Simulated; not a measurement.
The cost of calculations on SnH5OF

SnH5OF has 8 atoms, and is taken here as neutral and with spin multiplicity 1. A geometry optimisation at the PBE0/def2-SVP level (79 basis functions) needed 57 s, on 1 thread of an Arm Neoverse V2. Every run below took under a minute.

Neighbour distances at the start include: Sn–F 1.91 Å, Sn–O 1.97 Å, Sn–H 1.70 to 1.71 Å, O–H 0.96 Å. No bond of normal length joins SnH3OF and H2, which come within 2.12 Å. Geometry optimisation, run with an electronic-structure code. Settings: def2-SVP (79 functions); core potential. PBE0 took 57 s on 1 thread of an Arm Neoverse V2. Result: energy −392.03504 hartree, dipole 2.68 D.

Neighbour distances at the start include: Sn–F 1.92 Å, Sn–O 2.00 Å, Sn–H 1.72 to 1.73 Å, O–H 0.98 Å. No bond of normal length joins SnH3OF and H2, which come within 2.12 Å. Geometry optimisation, computed with an electronic-structure code. Settings: def2-SVP (79 functions); core potential. PBE took 31 s on 1 thread of an Arm Neoverse V1. Result: energy −392.02382 hartree, dipole 2.65 D.

The PBE0 run was launched with:
    dft run input.yaml --threads 1 --pin off --max-ram 2048MiB --backend cpu --events-out ev --progress --plain --runs-dir out

Each time is the wall time of a single run on a shared host, where other jobs can slow it. The program was a development build of December 2026, and later builds may differ in speed. Unless noted, its times include a search for a lower state from other starts. Results belong to these settings; their convergence is not shown here.
